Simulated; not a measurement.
# What HF and r²SCAN cost for C4H6B2O

C4H6B2O (SMILES BC1=CBC(O)=C1) has 13 atoms, and is taken here as neutral and with spin multiplicity 1. A run at the r²SCAN-D4/def2-SVP level (128 basis functions) took 1.3 s, on 2 threads of an Intel Xeon 6975P-C (Granite Rapids).

Neighbour distances include: C–O 1.36 Å, C–C 1.34 to 1.49 Å, B–C 1.54 to 1.58 Å, O–H 0.97 Å. Single points, computed with an electronic-structure code. Hardware for each run: 2 threads of an Intel Xeon 6975P-C (Granite Rapids).

| Method | Basis | Energy (hartree) | HOMO–LUMO gap (eV) | Wall time | Notes |
| --- | --- | --- | --- | --- | --- |
| r²SCAN-D4 | def2-SVP (128 functions) | −280.48582 | 0.94 | 1.3 s | no search from other starts |
| HF | STO-3G (41 functions) | −275.60732 | – | 0.20 s |  |

No ratio is drawn from the two times, since the runs differ in settings.

The r²SCAN-D4/def2-SVP run was launched with `dft run input.yaml --threads 2 --pin off --max-ram 5220MiB --events-out events.jsonl --progress --plain --runs-dir runs`.

Times are wall-clock times, each measured once on a host shared with other jobs, which makes it rough. The times of the program are those of a development build of December 2026. Unless noted, its times include a search for a lower state from other starts. The results hold for the settings shown, and need not be converged.
